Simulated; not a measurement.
# How long does CCSD(T) take for C2H6Al?

C2H6Al (SMILES C[CH2][AlH]) has 9 atoms, and is taken here as neutral and with spin multiplicity 2. A run at the CCSD(T)/def2-QZVPP level (364 basis functions) took 19 s, on one NVIDIA H100 GPU and 2 threads of an AMD EPYC 7R13 (Zen 3). Every run below took under a minute.

Neighbour distances: Al–C 1.98 Å, C–C 1.53 Å, Al–H 1.61 Å, C–H 1.09 to 1.10 Å. Single points, run with an electronic-structure code. Settings: unrestricted.

| Method | Basis | Energy (hartree) | Correlation energy (hartree) | Dipole (D) | Wall time | Hardware | Notes |
| --- | --- | --- | --- | --- | --- | --- | --- |
| BLYP-D4 | def2-TZVPP (188 functions) | −322.19557 | – | – | 2.7 s | 2 threads, AMD EPYC 7R13 (Zen 3) |  |
| revPBE-D4 | def2-TZVPP (188 functions) | −322.17292 | – | – | 2.7 s | 2 threads, AMD EPYC 7R13 (Zen 3) |  |
| B97M-V | def2-TZVPP (188 functions) | −322.17375 | – | – | 10 s | 2 threads, AMD EPYC 7R13 (Zen 3) |  |
| r²SCAN-D4 | def2-TZVPP (188 functions) | −322.15198 | – | 0.82 | 6.0 s | 2 threads, AMD EPYC 7R13 (Zen 3) | also forces |
| HSE06-D4 | def2-TZVPP (188 functions) | −322.00743 | – | – | 4.2 s | 2 threads, AMD EPYC 7R13 (Zen 3) |  |
| PBE0-D4 | def2-TZVPP (188 functions) | −322.01926 | – | – | 3.5 s | 2 threads, AMD EPYC 7R13 (Zen 3) |  |
| ωB97X-V | def2-TZVPP (188 functions) | −322.16339 | – | – | 8.5 s | 2 threads, AMD EPYC 7R13 (Zen 3) |  |
| B2PLYP | def2-TZVPP (188 functions) | −322.03153 | – | – | 4.8 s | 2 threads, AMD EPYC 7R13 (Zen 3) | 7 frozen orbitals |
| RPA@PBE | def2-TZVPP (188 functions) | −321.86366 | −0.75921 | – | 5.5 s | 2 threads, AMD EPYC 7R13 (Zen 3) | 7 frozen orbitals |
| CCSD(T) | def2-TZVPP (188 functions) | −321.61082 | −0.47316 | – | 3.0 s | 1 × NVIDIA H100 + 2 threads, AMD EPYC 7R13 (Zen 3) | 7 frozen orbitals |
| CCSD(T) | def2-QZVPP (364 functions) | −321.64462 | −0.49609 | – | 19 s | 1 × NVIDIA H100 + 2 threads, AMD EPYC 7R13 (Zen 3) | 7 frozen orbitals |

No ratio to BLYP-D4/def2-TZVPP is drawn for the higher levels, because of different hardware or settings or searches for a lower state.

The CCSD(T)/def2-QZVPP run was launched with `dft run in.yaml --threads 2 --pin off --events-out ev --progress --plain --max-ram 32768MiB --backend cuda --devices 0, --max-vram 18GiB`.

Each time is the wall time of a single run on a shared host, where other jobs can slow it. Other jobs may have used the GPU too. The program was a development build of December 2026, and later builds may differ in speed. Unless noted, its times include a search for a lower state from other starts. The results hold for the settings shown, and need not be converged.
